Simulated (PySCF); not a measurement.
# The cost of calculations on LaH2O2

LaH2O2 has 5 atoms, and is taken here as neutral and with spin multiplicity 1. A run at the B3LYP level (69 basis functions) needed 2.6 s in PySCF, on 2 threads of an Intel Xeon Platinum 8488C (Sapphire Rapids), building on an earlier run. Every run below took under ten seconds.

Neighbour distances: La–O 2.24 Å, O–H 0.96 Å. Single points with forces, computed with PySCF 2.14.0. Settings: La lcecp-0-SVP with ECP47, O def2-SVP, H def2-SVP (69 functions); density fitting; one f electron in the core, outside the multiplicity; started from an earlier run. Each run used 2 threads of an Intel Xeon Platinum 8488C (Sapphire Rapids).

| Method | Energy (hartree) | HOMO–LUMO gap (eV) | Dipole (D) | Wall time |
| --- | --- | --- | --- | --- |
| B3LYP | −177.71508 | 4.83 | 3.59 | 2.6 s |
| TPSSh | −177.70144 | 4.30 | 3.58 | 3.4 s |

No ratio is drawn from the two times, because of a start from an earlier run.

The B3LYP run was launched with `OMP_NUM_THREADS=2 python run.py`.

Each time is the wall time of a single run on a host shared with other jobs, which makes it rough. Results belong to these settings; their convergence is not shown here.
